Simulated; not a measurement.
BSiF5 at 2 levels of theory: results, times and hardware

BSiF5 (SMILES FB(F)[Si](F)(F)F) has 7 atoms, and is taken here as neutral and with spin multiplicity 3, which need not be its ground state. A run at the PBE0/def2-SVPD level (159 basis functions) needed 4.8 s, on 2 threads of an Intel Xeon Platinum 8488C (Sapphire Rapids).

Neighbour distances: Si–F 1.60 Å, B–Si 2.02 Å, B–F 1.31 Å. Single point, computed with an electronic-structure code. Settings: def2-SVPD (159 functions); unrestricted. PBE0 took 4.8 s on 2 threads of an Intel Xeon Platinum 8488C (Sapphire Rapids). Result: energy −812.56473 hartree.

Another geometry was used too. Neighbour distances: Si–F 1.59 Å, B–Si 1.96 Å, B–F 1.31 Å. Single point, computed with an electronic-structure code. Settings: def2-SVP (102 functions); unrestricted; no search from other starts. r²SCAN-D4 took 2.0 s on 2 threads of an Intel Xeon Platinum 8488C (Sapphire Rapids). Result: energy −812.89914 hartree.

The PBE0/def2-SVPD run was launched with:
    dft run input.yaml --threads 2 --pin off --max-ram 5220MiB --events-out events.jsonl --progress --plain --runs-dir runs

Each time is the wall time of a single run on a shared host, where other jobs can slow it. The times of the program are those of a development build of December 2026. Unless noted, its times include a search for a lower state from other starts. The results hold for the settings shown, and need not be converged.
